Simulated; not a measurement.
# C5H7Br: results and run times by method

C5H7Br (SMILES C=CC(C)=CBr) has 13 atoms, and is taken here as neutral and with spin multiplicity 1. A run at the CCSD(T)/def2-SVP level (137 basis functions) took 50 s, on 2 threads of an Arm Neoverse V1. Every run below took under a minute.

Neighbour distances: C–Br 1.89 Å, C–C 1.35 to 1.50 Å, C–H 1.10 to 1.11 Å. Single points, computed with an electronic-structure code. Hardware for each run: 2 threads of an Arm Neoverse V1.

| Method | Basis | Energy (hartree) | Correlation energy (hartree) | Wall time | Notes |
| --- | --- | --- | --- | --- | --- |
| MP2 | def2-TZVPP (301 functions) | −2766.95935 | −1.10041 | 15 s | 14 frozen orbitals |
| CCSD(T) | def2-SVP (137 functions) | −2766.32620 | −0.99512 | 50 s | 14 frozen orbitals |

No ratio is drawn from the two times, since the runs differ in settings.

Another geometry was used too. Neighbour distances: C–Br 1.89 Å, C–C 1.33 to 1.50 Å, C–H 1.08 to 1.09 Å. Single point, computed with an electronic-structure code. Settings: def2-SVP (137 functions); no search from other starts. r²SCAN-D4 took 3.3 s on 2 threads of an Arm Neoverse V1. Result: energy −2768.27898 hartree, HOMO–LUMO gap 3.98 eV.

The CCSD(T)/def2-SVP run was launched with `dft run input.yaml --threads 2 --pin off --max-ram 5220MiB --events-out events.jsonl --progress --plain --runs-dir runs`.

Times are wall-clock times, each measured once on a shared host, where other jobs can slow it. The program was a development build of December 2026, and later builds may differ in speed. Unless noted, its times include a search for a lower state from other starts. The results hold for the settings shown, and need not be converged.
